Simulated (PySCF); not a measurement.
C7H8O at 2 levels of theory: results, times and hardware

C7H8O (SMILES C#CCC1CC=CO1) has 16 atoms, and is taken here as neutral and with spin multiplicity 1. An NMR calculation at the PBE0/pcSseg-1 level (176 basis functions) needed 30 s in PySCF, on 1 thread of an Arm Neoverse V1. Every run below took under a minute.

Neighbour distances: C–O 1.36 to 1.43 Å, C–C 1.20 to 1.54 Å, C–H 1.05 to 1.10 Å. NMR calculations, run with PySCF 2.14.0 (with in-house routines). Settings: density fitting. Each one ran with 1 thread of an Arm Neoverse V1.

Method  Basis                     Mean C shielding (ppm)  Mean H shielding (ppm)  HOMO–LUMO gap (eV)  Wall time  Notes
LDA     6-31G-J (128 functions)   108.3                   28.65                   4.85                15 s       continuum solvent, dimethylsulfoxide
PBE0    pcSseg-1 (176 functions)  105.8                   28.18                   7.03                30 s       also field gradients and fields on a grid

No ratio is drawn from the two times, since the runs differ in settings.

Each time is the wall time of a single run on a shared host, where other jobs can slow it. Results belong to these settings; their convergence is not shown here.
